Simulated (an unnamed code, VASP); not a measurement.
How long does r²SCAN take for LiSrF3?

The system is a crystal of composition LiSrF3. A relaxation of cell and atoms at the r²SCAN+rVV10 level (10 atoms, 6×6×6 k mesh) took 3.6 min in the unnamed code, on 4 threads of an Intel Xeon at 2.5 GHz (Skylake/Cascade Lake).

Starting cell: 10 atoms, space group R-3, edges of 5.939 Å, angles of 57°, 13.78 Å³ per atom. Relaxation of cell and atoms, computed with the unnamed code. Settings: plane waves to 500 eV with PAW; a 6×6×6 k mesh; no spin polarisation. r²SCAN+rVV10 took 3.6 min on 4 threads of an Intel Xeon at 2.5 GHz (Skylake/Cascade Lake). Result: relaxed volume 13.44 Å³/atom, gap 7.30 eV.

The cell is the same as at the start above. Single point with forces, stress and fields on a grid, run with VASP 6.6.1. Settings: plane waves to 750 eV with PAW (F, Li_sv, Sr_sv); a 4×4×4 k mesh; no spin polarisation; PBEsol. Result: gap 6.62 eV, pressure 0.2 GPa, largest force 0.060 eV/Å.

The r²SCAN+rVV10 run was launched with:
    dft run input.yaml --threads 4 --pin off --max-ram 4608MiB --backend cpu --events-out ev --progress --plain --runs-dir out

Times are wall-clock times, each measured once on a host shared with other jobs, which makes it rough. The times of the unnamed code are those of a development build of December 2026. Gaps are read on the k mesh, which can miss the band edges. The results hold for the settings shown, and need not be converged.
